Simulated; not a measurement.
# The cost of calculations on Mg2PbO4

The system is a crystal of composition Mg2PbO4. A run at the HSE06 level (14 atoms, 4×2×4 k mesh) needed 50 s, on one NVIDIA H100 GPU and 2 threads of an AMD EPYC 7R13 (Zen 3). Every run below took under a minute.

Cell: 14 atoms, space group Pbam, edges of 5.214, 10.158 and 3.163 Å, angles of 90°, 11.97 Å³ per atom. Single points with forces, stress and bands on a path, run with an electronic-structure code. Settings: no spin polarisation. Each one ran with one NVIDIA H100 GPU and 2 threads of an AMD EPYC 7R13 (Zen 3).
- PBE (plane waves to 420 eV with PAW; 6×4×8 mesh; also fields on a grid): 11 s; gap 1.37 eV, pressure 5.5 GPa, largest force 0.259 eV/Å
- r²SCAN (plane waves to 500 eV with PAW; 6×4×8 mesh): 6.3 s; gap 1.77 eV, pressure 0.0 GPa, largest force 0.002 eV/Å
- HSE06 (plane waves to 420 eV with PAW; 4×2×4 mesh; also fields on a grid): 50 s; gap 2.60 eV, pressure −1.7 GPa, largest force 0.329 eV/Å
- PBE0 (plane waves to 420 eV with PAW; 4×2×4 mesh): 59 s; gap 3.32 eV, pressure −1.8 GPa, largest force 0.341 eV/Å

No ratio to PBE is drawn for r²SCAN, HSE06 or PBE0, since the runs differ in settings.

Starting cell: 14 atoms, space group Pbam, edges of 5.286, 10.268 and 3.212 Å, angles of 90°, 12.45 Å³ per atom. Relaxations of cell and atoms, run with an electronic-structure code. Settings: a 4×2×8 k mesh; no spin polarisation. Each run used one NVIDIA H100 GPU and 2 threads of an AMD EPYC 7R13 (Zen 3).
- PBEsol (plane waves to 420 eV with PAW): 9.1 s; relaxed volume 12.02 Å³/atom, gap 1.27 eV
- r²SCAN (plane waves to 500 eV with PAW; also fields on a grid): 16 s; relaxed volume 11.97 Å³/atom, gap 1.77 eV

No cost ratio is given, since the runs differ in settings.

Each time is the wall time of a single run on a host shared with other jobs, which makes it rough. Other jobs may have used the GPU too. The times of the program are those of a development build of December 2026. Gaps are read on the k mesh, which can miss the band edges. The results hold for the settings shown, and need not be converged.
